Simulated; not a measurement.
# What r²SCAN and CCSD(T) cost for C5H5N3

C5H5N3 (SMILES N#CC1=CC(=N)C1N) has 13 atoms, and is taken here as neutral and with spin multiplicity 1. A run at the CCSD(T)/def2-SVP level (137 basis functions) needed 22 s, on 2 threads of an Intel Xeon Gold 6455B (Sapphire Rapids). Every run below took under a minute.

Neighbour distances: C–N 1.17 to 1.43 Å, C–C 1.36 to 1.56 Å, N–H 1.02 to 1.03 Å, C–H 1.09 to 1.10 Å. Single points, run with an electronic-structure code. Hardware for each run: 2 threads of an Intel Xeon Gold 6455B (Sapphire Rapids).

| Method | Basis | Energy (hartree) | Correlation energy (hartree) | Wall time | Notes |
| --- | --- | --- | --- | --- | --- |
| MP2 | def2-TZVPP (318 functions) | −357.01670 | −1.37153 | 9.9 s | 8 frozen orbitals |
| CCSD(T) | def2-SVP (137 functions) | −356.45234 | −1.21455 | 22 s | 8 frozen orbitals |

No ratio is drawn from the two times, since the runs differ in settings.

Another geometry was used too. Neighbour distances: C–N 1.15 to 1.43 Å, C–C 1.35 to 1.55 Å, N–H 1.01 to 1.02 Å, C–H 1.08 to 1.09 Å. Single point, computed with an electronic-structure code. Settings: def2-SVP (137 functions); no search from other starts. r²SCAN-D4 took 1.4 s on 2 threads of an Intel Xeon Gold 6455B (Sapphire Rapids). Result: energy −357.23207 hartree, HOMO–LUMO gap 2.63 eV.

The CCSD(T)/def2-SVP run was launched with `dft run input.yaml --threads 2 --pin off --max-ram 5220MiB --events-out events.jsonl --progress --plain --runs-dir runs`.

Each time is the wall time of a single run on a shared host, where other jobs can slow it. The program was a development build of December 2026, and later builds may differ in speed. Unless noted, its times include a search for a lower state from other starts. Results belong to these settings; their convergence is not shown here.
